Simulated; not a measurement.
# What PBEsol and HSE06 cost for Li63ZrO32

The system is a supercell of composition Li63ZrO32 with a charge of −1 per cell. A run at the HSE06 level (96 atoms, 1×1×1 shifted k mesh) took 3.9 min, on 7 threads of an Arm Neoverse V2.

Starting cell: 96 atoms, edges of 9.160 Å, angles of 90°, 8.01 Å³ per atom. Relaxation of the atoms, run with an electronic-structure code. Further output: populations. Settings: plane waves to 420 eV with PAW; a 1×1×1 shifted k mesh; no spin polarisation; symmetry off. PBEsol took 2.2 min on 7 threads of an Arm Neoverse V2. Result: gap 0.48 eV.

Cell: 96 atoms, edges of 9.160 Å, angles of 90°, 8.01 Å³ per atom. Its atoms' positions may differ from those above. Single point with forces, populations and analysis of states, run with an electronic-structure code. Settings: plane waves to 420 eV with PAW; a 1×1×1 shifted k mesh; no spin polarisation; symmetry off. HSE06 took 3.9 min on 7 threads of an Arm Neoverse V2. Result: gap 1.41 eV, largest force 0.403 eV/Å.

The HSE06 run was launched with `dft run in.yaml --threads 7 --pin off --max-ram 13300MiB --runs-dir r --events-out ev --progress --plain`.

Each time is the wall time of a single run on a host shared with other jobs, which makes it rough. The program was a development build of December 2026, and later builds may differ in speed. Gaps lie between the cell's highest filled and lowest empty level on the k mesh. The results hold for the settings shown, and need not be converged.
